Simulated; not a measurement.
How long does HSE06 take for Si215C2?

The system is a supercell of composition Si215C2. A run at the HSE06 level (217 atoms, 1×1×1 k mesh) finished in 14 min, on 8 threads of an Intel Xeon 6975P-C (Granite Rapids).

Cell: 217 atoms, edges of 16.409 Å, angles of 90°, 20.36 Å³ per atom. Single point with forces and fields on a grid, run with an electronic-structure code. Settings: plane waves to 420 eV with PAW (an earlier set); a 1×1×1 k mesh; no spin polarisation; symmetry off. HSE06 took 14 min on 8 threads of an Intel Xeon 6975P-C (Granite Rapids). Result: gap 0.95 eV, largest force 0.304 eV/Å.

Starting cell: 217 atoms, edges of 16.409 Å, angles of 90°, 20.36 Å³ per atom. Its atoms' positions may differ from those above. Relaxation of the atoms, run with an electronic-structure code. Further output: fields on a grid. Settings: plane waves to 420 eV with PAW (an earlier set); a 1×1×1 k mesh; no spin polarisation; symmetry off. PBE took 6.4 min on 8 threads of an Intel Xeon 6975P-C (Granite Rapids). Result: gap 0.38 eV.

The HSE06 run was launched with:
    dft run input.yaml --threads 8 --pin off --max-ram 24576MiB --backend cpu --events-out ev --progress --plain --runs-dir out

Each time is the wall time of a single run on a shared host, where other jobs can slow it. The times of the program are those of a development build of December 2026. Gaps lie between the cell's highest filled and lowest empty level on the k mesh. Results belong to these settings; their convergence is not shown here.
